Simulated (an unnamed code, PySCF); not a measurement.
# C3H4B2F2O2 at 5 levels of theory: results, times and hardware

C3H4B2F2O2 (SMILES C=C=C(B(O)O)B(F)F) has 13 atoms, and is taken here as neutral and with spin multiplicity 1. A run at the CCSD(T)/def2-SVP level (146 basis functions) took 50 s in the unnamed code, on 4 threads of an Arm Neoverse V1.

Neighbour distances include: B–F 1.32 to 1.33 Å, B–O 1.35 Å, C–C 1.29 to 1.32 Å, B–C 1.54 to 1.59 Å. NMR calculations, run with PySCF 2.14.0 (with in-house routines). Settings: density fitting. Each one ran with 1 thread of an Arm Neoverse V1.
- OLYP (def2-SVPD, 224 functions): mean C shielding 77.1 ppm, mean H shielding 27.33 ppm, HOMO–LUMO gap 4.13 eV
- PBE0 (pcSseg-1, 173 functions; also field gradients and fields on a grid): mean C shielding 56.4 ppm, mean H shielding 26.89 ppm, HOMO–LUMO gap 6.28 eV

Another geometry was used too. Neighbour distances include: B–F 1.32 to 1.34 Å, B–O 1.36 Å, C–C 1.30 to 1.32 Å, B–C 1.55 to 1.59 Å. Single points, run with the unnamed code. Each run used 4 threads of an Arm Neoverse V1.
- MP2 (def2-TZVPP, 335 functions; 9 frozen orbitals): 9.9 s; energy −515.95585 hartree, correlation energy −1.61191 hartree
- CCSD(T) (def2-SVP, 146 functions; 9 frozen orbitals): 50 s; energy −515.07501 hartree, correlation energy −1.34926 hartree

No cost ratio is given, since the runs differ in settings.

Neighbour distances include: B–F 1.32 to 1.33 Å, B–O 1.35 Å, C–C 1.29 to 1.32 Å, B–C 1.54 to 1.59 Å. Single point, computed with the unnamed code. Settings: def2-SVP (146 functions); no search from other starts. r²SCAN-D4 took 2.0 s on 4 threads of an Arm Neoverse V1. Result: energy −516.11820 hartree.

The CCSD(T)/def2-SVP run was launched with `dft run input.yaml --threads 4 --pin off --max-ram 7830MiB --events-out events.jsonl --progress --plain --runs-dir runs`.

Times are wall-clock times, each measured once on a host shared with other jobs, which makes it rough. The unnamed code was a development build of December 2026, and later builds may differ in speed. Unless noted, its times include a search for a lower state from other starts. Results belong to these settings; their convergence is not shown here.
